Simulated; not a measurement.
# C2H3Al at 4 levels of theory: results, times and hardware

C2H3Al (SMILES [C]1=[CH][AlH2-]1) has 6 atoms, and is taken here with a charge of −1 and with spin multiplicity 2. A run at the CCSD(T)/def2-SVPD level (88 basis functions) finished in 10 s, on 2 threads of an AMD EPYC 7R43 (Zen 3).

Neighbour distances: Al–C 2.01 to 2.02 Å, C–C 1.31 Å, Al–H 1.62 Å, C–H 1.10 Å. Single points, run with an electronic-structure code. Settings: unrestricted. Each run used 2 threads of an AMD EPYC 7R43 (Zen 3).

| Method | Basis | Energy (hartree) | Correlation energy (hartree) | Wall time | Notes |
| --- | --- | --- | --- | --- | --- |
| PBE0 | def2-TZVPD (144 functions) | −320.18379 | – | 4.5 s | also forces |
| MP2 | def2-TZVPPD (173 functions) | −319.73631 | −0.39756 | 5.4 s | 7 frozen orbitals |
| CCSD(T) | def2-SVPD (88 functions) | −319.56063 | −0.39164 | 10 s | 7 frozen orbitals |

No ratio to PBE0/def2-TZVPD is drawn for MP2/def2-TZVPPD or CCSD(T)/def2-SVPD, since the runs differ in settings. The highest filled level lies above zero in at least one run, where the extra charge is then held only by the finite basis.

Another geometry was used too. Neighbour distances: Al–C 1.97 to 1.99 Å, C–C 1.34 Å, Al–H 1.62 Å, C–H 1.10 Å. Single point, computed with an electronic-structure code. Settings: def2-SVPD (88 functions); unrestricted; no search from other starts. r²SCAN-D4 took 2.1 s on 2 threads of an AMD EPYC 7R43 (Zen 3). Result: energy −320.15304 hartree.

The highest filled level lies above zero in at least one run, where the extra charge is then held only by the finite basis.

The CCSD(T)/def2-SVPD run was launched with `dft run input.yaml --threads 2 --pin off --max-ram 4350MiB --events-out events.jsonl --progress --plain --runs-dir runs`.

Times are wall-clock times, each measured once on a host shared with other jobs, which makes it rough. The times of the program are those of a development build of December 2026. Unless noted, its times include a search for a lower state from other starts. The results hold for the settings shown, and need not be converged.
